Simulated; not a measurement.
FeO: results and run times by method

FeO has 2 atoms, and is taken here with a charge of +1 and with spin multiplicity 2. A run at the RPA@PBE/def2-SVP level (45 basis functions) took 42 s, on 1 thread of an AMD EPYC 7R13 (Zen 3).

Neighbour distances: Fe–O 1.55 Å. Single points, computed with an electronic-structure code. Settings: def2-SVP (45 functions); unrestricted. Each one ran with 1 thread of an AMD EPYC 7R13 (Zen 3).

Method   Energy (hartree)  Correlation energy (hartree)  Wall time  Notes
PBE      −1337.99857       –                             30 s
r²SCAN   −1338.24562       –                             75 s       also forces
HF       −1336.63798       –                             9.5 s
B3LYP    −1338.31401       –                             46 s
HSE06    −1337.96661       –                             45 s
ωB97M-V  −1338.17991       –                             2.0 min    also forces
B2PLYP   −1337.90446       –                             66 s       10 frozen orbitals
RPA@PBE  −1337.13224       −0.68513                      42 s       10 frozen orbitals

No ratio to PBE is drawn for the higher levels, because of different settings or searches for a lower state. ⟨S²⟩ of the unrestricted determinant reaches 2.64, against 0.75 for a pure spin state.

The RPA@PBE run was launched with:
    dft run in.yaml --threads 1 --pin off --events-out ev --progress --plain --max-ram 2816MiB --backend cpu

Each time is the wall time of a single run on a host shared with other jobs, which makes it rough. The program was a development build of December 2026, and later builds may differ in speed. Unless noted, its times include a search for a lower state from other starts. The results hold for the settings shown, and need not be converged.
